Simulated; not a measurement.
Timings for CH6AlSi: PBE, CCSD(T) and more

CH6AlSi has 9 atoms, and is taken here with a charge of +1 and with spin multiplicity 1. A run at the CCSD(T)/def2-TZVPP level (199 basis functions) took 28 s, on 2 threads of an Arm Neoverse V1. Every run below took under five minutes.

Neighbour distances include: Al–Si 2.53 Å, Si–C 1.83 Å, Si–H 1.49 Å, Al–H 1.57 Å. Single points, run with an electronic-structure code. Settings: def2-TZVPP (199 functions). Each run used 2 threads of an Arm Neoverse V1.

Method     Energy (hartree)  Correlation energy (hartree)  HOMO–LUMO gap (eV)  Wall time  Notes
PBE-D4     −573.00466        –                             –                   2.0 s
r²SCAN-D4  −573.26762        –                             –                   3.8 s
B3LYP-D4   −573.41355        –                             –                   2.5 s
PBE0-D4    −573.06548        –                             4.74                2.7 s
ωB97M-V    −573.27760        –                             –                   8.5 s
CCSD(T)    −572.37426        −0.41178                      –                   28 s       11 frozen orbitals

With matching settings and hardware, r²SCAN-D4 took about 1.9 times as long as PBE-D4, ωB97M-V about 4.2 times and CCSD(T) about 13 times.

Neighbour distances at the start include: Al–Si 2.52 Å, Si–C 1.90 Å, Si–H 1.48 Å, Al–H 1.54 to 1.55 Å. Geometry optimisations, run with an electronic-structure code.

Method     Basis                      Energy (hartree)  Wall time  Hardware
revPBE     def2-SVP (80 functions)    −572.99868        45 s       1 thread, Arm Neoverse V2
r²SCAN-D4  def2-SVP (80 functions)    −573.03536        33 s       2 threads, Intel Xeon Platinum 8488C (Sapphire Rapids)
PBE0-D4    def2-TZVP (141 functions)  −573.06385        62 s       2 threads, Arm Neoverse V1

No ratio to revPBE/def2-SVP is drawn for r²SCAN-D4/def2-SVP or PBE0-D4/def2-TZVP, since the runs differ in hardware and settings.

The CCSD(T)/def2-TZVPP run was launched with:
    dft run in.yaml --threads 2 --pin off --events-out ev --progress --plain --max-ram 4352MiB

Each time is the wall time of a single run on a host shared with other jobs, which makes it rough. The program was a development build of December 2026, and later builds may differ in speed. Unless noted, its times include a search for a lower state from other starts. The results hold for the settings shown, and need not be converged.
